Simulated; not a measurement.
# What PBEsol and r²SCAN cost for HgBr

The system is a crystal of composition HgBr. A relaxation of cell and atoms at the r²SCAN+rVV10 level (4 atoms, 6×6×6 k mesh) needed 2.1 min, on 2 threads of an Arm Neoverse V1. Every run below took under ten minutes.

Starting cell: 4 atoms, space group Cmcm, edges of 7.822, 7.822 and 3.680 Å, angles of 90°, 90° and 151.3°, 27.00 Å³ per atom. Relaxation of cell and atoms, computed with an electronic-structure code. Further output: fields on a grid. Settings: plane waves to 500 eV with PAW; a 6×6×6 k mesh; no spin polarisation. r²SCAN+rVV10 took 2.1 min on 2 threads of an Arm Neoverse V1. Result: relaxed volume 26.93 Å³/atom, no gap.

Starting cell: 8 atoms, space group P1, edges of 8.860, 4.375 and 6.808 Å, angles of 90°, 90.1° and 103.3°, 32.10 Å³ per atom. Relaxation of cell and atoms, computed with an electronic-structure code. Settings: plane waves to 420 eV with PAW; a 2×4×4 k mesh; no spin polarisation. PBEsol took 6.6 min on 2 threads of an Arm Neoverse V2. Result: relaxed volume 32.84 Å³/atom, gap 0.89 eV.

The r²SCAN+rVV10 run was launched with `dft run input.yaml --threads 2 --pin off --max-ram 2211MiB --backend cpu --events-out ev --progress --plain --runs-dir out`.

Each time is the wall time of a single run on a host shared with other jobs, which makes it rough. The times of the program are those of a development build of December 2026. Gaps are read on the k mesh, which can miss the band edges. The results hold for the settings shown, and need not be converged.
